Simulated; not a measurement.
# How long does PBE0 take for GeHF4?

GeHF4 has 6 atoms, and is taken here as neutral and with spin multiplicity 2. A geometry optimisation at the PBE0-D4/def2-SVP level (93 basis functions) took 9.8 s, on 4 threads of an Intel Xeon Platinum 8559C (Emerald Rapids). Every run below took under a minute.

Neighbour distances at the start: Ge–F 1.73 to 1.75 Å, F–H 0.93 Å. No bond of normal length joins GeF3 and HF, which come within 2.11 Å. Geometry optimisation, computed with an electronic-structure code. Settings: def2-SVP (93 functions); unrestricted. PBE0-D4 took 9.8 s on 4 threads of an Intel Xeon Platinum 8559C (Emerald Rapids). Result: energy −2475.82917 hartree, dipole 1.84 D.

Neighbour distances at the start: Ge–F 1.73 to 1.74 Å, F–H 0.93 Å. No bond of normal length joins GeF3 and HF, which come within 2.87 Å. Geometry optimisation, computed with an electronic-structure code. Settings: def2-SVP (93 functions); unrestricted. r²SCAN-D4 took 46 s on 4 threads of an Arm Neoverse V2. Result: energy −2476.29964 hartree, dipole 1.89 D.

The PBE0-D4 run was launched with `dft run input.yaml --threads 4 --pin off --max-ram 5120MiB --backend cpu --events-out ev --progress --plain --runs-dir out`.

Each time is the wall time of a single run on a shared host, where other jobs can slow it. The program was a development build of December 2026, and later builds may differ in speed. Unless noted, its times include a search for a lower state from other starts. Results belong to these settings; their convergence is not shown here.
